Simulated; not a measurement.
# SiPH5O2 at 2 levels of theory: results, times and hardware

SiPH5O2 (SMILES O[SiH](O)P) has 9 atoms, and is taken here as neutral and with spin multiplicity 3, which need not be its ground state. A run at the PBE0/def2-TZVPD level (211 basis functions) needed 50 s, on 1 thread of an Intel Xeon at 2.7 GHz. Every run below took under a minute.

Neighbour distances include: Si–P 2.26 Å, Si–O 1.67 Å, P–H 1.43 Å, Si–H 1.49 Å. Single point, run with an electronic-structure code. Settings: def2-TZVPD (211 functions); unrestricted. PBE0 took 50 s on 1 thread of an Intel Xeon at 2.7 GHz. Result: energy −783.88362 hartree.

Another geometry was used too. Neighbour distances include: Si–P 2.23 Å, Si–O 1.63 Å, P–H 1.38 Å, Si–H 1.46 Å. Single point, run with an electronic-structure code. Settings: def2-SVP (89 functions); unrestricted; no search from other starts. r²SCAN-D4 took 6.3 s on 1 thread of an Intel Xeon at 2.7 GHz. Result: energy −783.72357 hartree.

The PBE0/def2-TZVPD run was launched with `dft run input.yaml --threads 1 --pin off --max-ram 2610MiB --events-out events.jsonl --progress --plain --runs-dir runs`.

Each time is the wall time of a single run on a shared host, where other jobs can slow it. The times of the program are those of a development build of December 2026. Unless noted, its times include a search for a lower state from other starts. Results belong to these settings; their convergence is not shown here.
